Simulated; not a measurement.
# How long does r²SCAN take for K2PdF4?

The system is a crystal of composition K2PdF4. A relaxation of cell and atoms at the r²SCAN+rVV10 level (7 atoms, 4×4×6 k mesh) took 36 s, on 4 threads of an Arm Neoverse V1. Every run below took under five minutes.

Starting cell: 7 atoms, space group P4/mmm, edges of 6.057, 6.057 and 3.455 Å, angles of 90°, 18.11 Å³ per atom. Relaxation of cell and atoms, computed with an electronic-structure code. Settings: plane waves to 500 eV with PAW; a 4×4×6 k mesh; no spin polarisation. r²SCAN+rVV10 took 36 s on 4 threads of an Arm Neoverse V1. Result: relaxed volume 17.59 Å³/atom, gap 1.71 eV.

Starting cell: 7 atoms, space group P1, edges of 6.005, 5.969 and 3.476 Å, angles of 89.1°, 90.3° and 89.7°, 17.80 Å³ per atom. Relaxation of cell and atoms, computed with an electronic-structure code. Settings: plane waves to 420 eV with PAW; a 4×4×6 k mesh; no spin polarisation. PBEsol took 68 s on 4 threads of an Arm Neoverse V1. Result: relaxed volume 18.12 Å³/atom, gap 1.43 eV.

The r²SCAN+rVV10 run was launched with `dft run input.yaml --threads 4 --pin off --max-ram 4608MiB --backend cpu --events-out ev --progress --plain --runs-dir out`.

Times are wall-clock times, each measured once on a host shared with other jobs, which makes it rough. The program was a development build of December 2026, and later builds may differ in speed. Gaps are read on the k mesh, which can miss the band edges. The results hold for the settings shown, and need not be converged.
